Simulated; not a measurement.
# Timings for C2H7NO2Si: r²SCAN, CCSD(T) and more

C2H7NO2Si (SMILES C[SiH](N)OC=O) has 13 atoms, and is taken here as neutral and with spin multiplicity 1. A run at the CCSD(T)/def2-SVP level (123 basis functions) needed 25 s, on 2 threads of an Intel Xeon at 2.7 GHz. Every run below took under a minute.

Neighbour distances include: Si–O 1.75 Å, Si–N 1.71 Å, Si–C 1.86 Å, C–O 1.21 to 1.33 Å. Single points, computed with an electronic-structure code. Each one ran with 2 threads of an Intel Xeon at 2.7 GHz.
- MP2 (def2-TZVPP, 295 functions; 10 frozen orbitals): 14 s; energy −574.29060 hartree, correlation energy −1.13210 hartree
- CCSD(T) (def2-SVP, 123 functions; 10 frozen orbitals): 25 s; energy −573.68509 hartree, correlation energy −0.97640 hartree

No ratio is drawn from the two times, since the runs differ in settings.

Another geometry was used too. Neighbour distances include: Si–O 1.68 Å, Si–N 1.72 Å, Si–C 1.90 Å, C–O 1.20 to 1.30 Å. Single point, computed with an electronic-structure code. Settings: def2-SVP (123 functions); no search from other starts. r²SCAN-D4 took 2.6 s on 2 threads of an Intel Xeon at 2.7 GHz. Result: energy −574.71801 hartree.

The CCSD(T)/def2-SVP run was launched with `dft run input.yaml --threads 2 --pin off --max-ram 4350MiB --events-out events.jsonl --progress --plain --runs-dir runs`.

Times are wall-clock times, each measured once on a shared host, where other jobs can slow it. The times of the program are those of a development build of December 2026. Unless noted, its times include a search for a lower state from other starts. The results hold for the settings shown, and need not be converged.
